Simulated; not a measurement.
# Timings for C2H5BSi: PBE, CCSD(T) and more

C2H5BSi has 9 atoms, and is taken here as neutral and with spin multiplicity 1. A run at the CCSD(T)/def2-TZVPP level (205 basis functions) finished in 45 s, on 2 threads of an Arm Neoverse V2.

Neighbour distances include: Si–C 1.76 Å, B–Si 2.11 Å, C–C 1.48 Å, B–C 1.45 Å. Single points, run with an electronic-structure code. Settings: def2-TZVPP (205 functions). Hardware for each run: 2 threads of an Arm Neoverse V2.
- PBE-D4: 2.0 s; energy −393.25811 hartree
- r²SCAN-D4: 4.2 s; energy −393.45691 hartree
- B3LYP-D4: 2.8 s; energy −393.59164 hartree
- PBE0-D4: 2.6 s; energy −393.30046 hartree, HOMO–LUMO gap 5.40 eV
- ωB97M-V: 8.0 s; energy −393.47742 hartree
- CCSD(T) (8 frozen orbitals): 45 s; energy −392.85446 hartree, correlation energy −0.61117 hartree

On like hardware and at like settings, r²SCAN-D4 took about 2.1 times as long as PBE-D4, ωB97M-V about 4.0 times and CCSD(T) about 23 times.

The CCSD(T) run was launched with `dft run in.yaml --threads 2 --pin off --events-out ev --progress --plain --max-ram 4352MiB`.

Each time is the wall time of a single run on a shared host, where other jobs can slow it. The program was a development build of December 2026, and later builds may differ in speed. Unless noted, its times include a search for a lower state from other starts. The results hold for the settings shown, and need not be converged.
